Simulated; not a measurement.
# C3H5Cl3Si at 2 levels of theory: results, times and hardware

C3H5Cl3Si has 12 atoms, and is taken here as neutral and with spin multiplicity 1. A run at the r²SCAN-D4/def2-SVP level (139 basis functions) needed 5.1 s, on 2 threads of an Arm Neoverse V1. Every run below took under ten seconds.

Neighbour distances: Si–Cl 2.05 to 2.07 Å, C–Cl 1.78 Å, C–C 1.32 to 1.49 Å, C–H 1.08 to 1.09 Å. No bond of normal length joins C3H5Cl and SiCl2, which come within 2.94 Å. Single points, computed with an electronic-structure code. Each one ran with 2 threads of an Arm Neoverse V1.

| Method | Basis | Energy (hartree) | HOMO–LUMO gap (eV) | Wall time | Notes |
| --- | --- | --- | --- | --- | --- |
| r²SCAN-D4 | def2-SVP (139 functions) | −1786.66529 | 3.50 | 5.1 s | no search from other starts |
| HF | STO-3G (56 functions) | −1764.50496 | – | 0.45 s |  |

No cost ratio is given, since the runs differ in settings.

The r²SCAN-D4/def2-SVP run was launched with `dft run input.yaml --threads 2 --pin off --max-ram 6090MiB --events-out events.jsonl --progress --plain --runs-dir runs`.

Times are wall-clock times, each measured once on a shared host, where other jobs can slow it. The times of the program are those of a development build of December 2026. Unless noted, its times include a search for a lower state from other starts. The results hold for the settings shown, and need not be converged.
